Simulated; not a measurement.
# Timings for LiBHO: PBE0 and CCSD(T)

LiBHO has 4 atoms, and is taken here with a charge of −1 and with spin multiplicity 1. A run at the CCSD(T)/def2-TZVPPD level (116 basis functions) took 5.4 s, on 1 thread of an Arm Neoverse V1. Every run below took under ten seconds.

Neighbour distances: B–O 1.25 Å, Li–O 1.81 Å, Li–H 1.71 Å. Single points, computed with an electronic-structure code. Each one ran with 1 thread of an Arm Neoverse V1.
- PBE0 (def2-TZVPD, 103 functions; also forces): 1.8 s; energy −108.16650 hartree, HOMO–LUMO gap 4.79 eV
- CCSD(T) (def2-TZVPPD, 116 functions; 2 frozen orbitals): 5.4 s; energy −108.10139 hartree, correlation energy −0.41886 hartree

No cost ratio is given, since the runs differ in settings.

The CCSD(T)/def2-TZVPPD run was launched with `dft run input.yaml --threads 1 --pin off --max-ram 2610MiB --events-out events.jsonl --progress --plain --runs-dir runs`.

Each time is the wall time of a single run on a host shared with other jobs, which makes it rough. The program was a development build of December 2026, and later builds may differ in speed. Unless noted, its times include a search for a lower state from other starts. The results hold for the settings shown, and need not be converged.
